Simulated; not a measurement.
# The cost of calculations on C7H3O7W

C7H3O7W has 18 atoms, and is taken here as neutral and with spin multiplicity 2. A run at the PBE0-D4/def2-SVP level (243 basis functions) needed 17 s, on 4 threads of an Intel Xeon 6975P-C (Granite Rapids).

Neighbour distances include: W–O 2.21 Å, W–C 1.99 to 2.08 Å, C–O 1.17 to 1.30 Å, C–C 1.54 Å. Single points, computed with an electronic-structure code. Settings: def2-SVP (243 functions); unrestricted; no search from other starts; core potential. Each one ran with 4 threads of an Intel Xeon 6975P-C (Granite Rapids).

| Method | Energy (hartree) | Wall time | Notes |
| --- | --- | --- | --- |
| PBE-D4 | −860.97614 | 15 s | started from an earlier run |
| r²SCAN-D4 | −861.37699 | 19 s | started from an earlier run |
| PBE0-D4 | −860.86163 | 17 s |  |

No ratio to PBE-D4 is drawn for r²SCAN-D4 or PBE0-D4, because of different settings or a start from an earlier run.

The PBE0-D4 run was launched with `dft run in.yaml --threads 4 --pin off --events-out ev --progress --plain --max-ram 6963MiB`.

Times are wall-clock times, each measured once on a shared host, where other jobs can slow it. The times of the program are those of a development build of December 2026. The results hold for the settings shown, and need not be converged.
